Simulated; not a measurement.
The cost of calculations on C4H2ClF3

C4H2ClF3 (SMILES FC(F)(F)C#CCCl) has 10 atoms, and is taken here as neutral and with spin multiplicity 1. A run at the CCSD(T)/def2-SVP level (126 basis functions) needed 23 s, on 2 threads of an Intel Xeon Platinum 8488C (Sapphire Rapids).

Neighbour distances: C–Cl 1.79 Å, C–F 1.33 Å, C–C 1.21 to 1.47 Å, C–H 1.10 Å. Single points, run with an electronic-structure code. Each one ran with 2 threads of an Intel Xeon Platinum 8488C (Sapphire Rapids).

Method   Basis                       Energy (hartree)  Correlation energy (hartree)  Wall time  Notes
MP2      def2-TZVPP (287 functions)  −912.13768        −1.54636                      8.7 s      12 frozen orbitals
CCSD(T)  def2-SVP (126 functions)    −911.14878        −1.26378                      23 s       12 frozen orbitals

No ratio is drawn from the two times, since the runs differ in settings.

Another geometry was used too. Neighbour distances: C–Cl 1.80 Å, C–F 1.34 Å, C–C 1.20 to 1.46 Å, C–H 1.09 Å. Single point, computed with an electronic-structure code. Settings: def2-SVP (126 functions); no search from other starts. r²SCAN-D4 took 1.9 s on 2 threads of an Intel Xeon Platinum 8488C (Sapphire Rapids). Result: energy −912.55466 hartree.

The CCSD(T)/def2-SVP run was launched with:
    dft run input.yaml --threads 2 --pin off --max-ram 4350MiB --events-out events.jsonl --progress --plain --runs-dir runs

Each time is the wall time of a single run on a host shared with other jobs, which makes it rough. The times of the program are those of a development build of December 2026. Unless noted, its times include a search for a lower state from other starts. Results belong to these settings; their convergence is not shown here.
